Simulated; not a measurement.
# C6H7ClO: results and run times by method

C6H7ClO (SMILES CC1=C(Cl)CCC1=O) has 15 atoms, and is taken here as neutral and with spin multiplicity 1. A run at the CCSD(T)/def2-SVP level (151 basis functions) took 42 s, on 4 threads of an Arm Neoverse V1.

Neighbour distances: C–Cl 1.72 Å, C–O 1.21 Å, C–C 1.35 to 1.54 Å, C–H 1.10 Å. Single points, run with an electronic-structure code. Hardware for each run: 4 threads of an Arm Neoverse V1.
- MP2 (def2-TZVPP, 357 functions; 12 frozen orbitals): 13 s; energy −767.16114 hartree, correlation energy −1.39026 hartree
- CCSD(T) (def2-SVP, 151 functions; 12 frozen orbitals): 42 s; energy −766.48699 hartree, correlation energy −1.21968 hartree

No cost ratio is given, since the runs differ in settings.

Another geometry was used too. Neighbour distances: C–Cl 1.71 Å, C–O 1.21 Å, C–C 1.34 to 1.53 Å, C–H 1.09 Å. Single point, computed with an electronic-structure code. Settings: def2-SVP (151 functions); no search from other starts. r²SCAN-D4 took 2.4 s on 4 threads of an Arm Neoverse V1. Result: energy −767.70316 hartree.

The CCSD(T)/def2-SVP run was launched with `dft run input.yaml --threads 4 --pin off --max-ram 7830MiB --events-out events.jsonl --progress --plain --runs-dir runs`.

Each time is the wall time of a single run on a host shared with other jobs, which makes it rough. The times of the program are those of a development build of December 2026. Unless noted, its times include a search for a lower state from other starts. The results hold for the settings shown, and need not be converged.
